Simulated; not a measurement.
# What PBE and HSE06 cost for ScSi47C48

The system is a supercell of composition ScSi47C48 with a charge of −1 per cell. A run at the HSE06 level (96 atoms, 1×1×1 shifted k mesh) took 18 s, on one NVIDIA H100 GPU and 4 threads of an AMD EPYC 7R13 (Zen 3), building on an earlier run.

Cell: 96 atoms, edges of 10.718, 10.718 and 10.129 Å, angles of 90°, 90° and 120°, 10.50 Å³ per atom. Single points with forces, run with an electronic-structure code. Settings: a 1×1×1 shifted k mesh; no spin polarisation. Each run used one NVIDIA H100 GPU and 4 threads of an AMD EPYC 7R13 (Zen 3).

| Method | Basis | Gap (eV) | Largest force (eV/Å) | Wall time | Notes |
| --- | --- | --- | --- | --- | --- |
| PBE | PAW (an earlier set), 420 eV | 2.75 | 0.021 | 4.8 s | started from an earlier run |
| r²SCAN | PAW (an earlier set), 500 eV | 3.16 | 0.092 | 7.0 s |  |
| HSE06 | PAW (an earlier set), 420 eV | 3.76 | 0.078 | 18 s | started from an earlier run; also populations and analysis of states |

No ratio to PBE is drawn for r²SCAN or HSE06, since the runs differ in settings. From PBE to HSE06 the gap goes from 2.75 to 3.76 eV.

Times are wall-clock times, each measured once on a shared host, where other jobs can slow it. Other jobs may have used the GPU too. The program was a development build of December 2026, and later builds may differ in speed. Gaps lie between the cell's highest filled and lowest empty level on the k mesh. Results belong to these settings; their convergence is not shown here.
